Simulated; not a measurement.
# The cost of calculations on C5H8Si2

C5H8Si2 (SMILES C#C[SiH2][SiH2]C#CC) has 15 atoms, and is taken here as neutral and with spin multiplicity 1. A run at the CCSD(T)/def2-SVP level (146 basis functions) finished in 24 s, on 4 threads of an Arm Neoverse V1.

Neighbour distances include: Si–Si 2.35 Å, Si–C 1.83 to 1.84 Å, C–C 1.22 to 1.45 Å, Si–H 1.49 Å. Single points, run with an electronic-structure code. Each one ran with 4 threads of an Arm Neoverse V1.
- MP2 (def2-TZVPP, 351 functions; 15 frozen orbitals): 9.6 s; energy −772.87293 hartree, correlation energy −1.01312 hartree
- CCSD(T) (def2-SVP, 146 functions; 15 frozen orbitals): 24 s; energy −772.37389 hartree, correlation energy −0.93685 hartree

No cost ratio is given, since the runs differ in settings.

Another geometry was used too. Neighbour distances include: Si–Si 2.31 Å, Si–C 1.85 Å, C–C 1.20 to 1.45 Å, Si–H 1.47 Å. Single point, run with an electronic-structure code. Settings: def2-SVP (146 functions); no search from other starts. r²SCAN-D4 took 1.5 s on 4 threads of an Arm Neoverse V1. Result: energy −773.70759 hartree.

The CCSD(T)/def2-SVP run was launched with `dft run input.yaml --threads 4 --pin off --max-ram 7830MiB --events-out events.jsonl --progress --plain --runs-dir runs`.

Each time is the wall time of a single run on a shared host, where other jobs can slow it. The program was a development build of December 2026, and later builds may differ in speed. Unless noted, its times include a search for a lower state from other starts. Results belong to these settings; their convergence is not shown here.
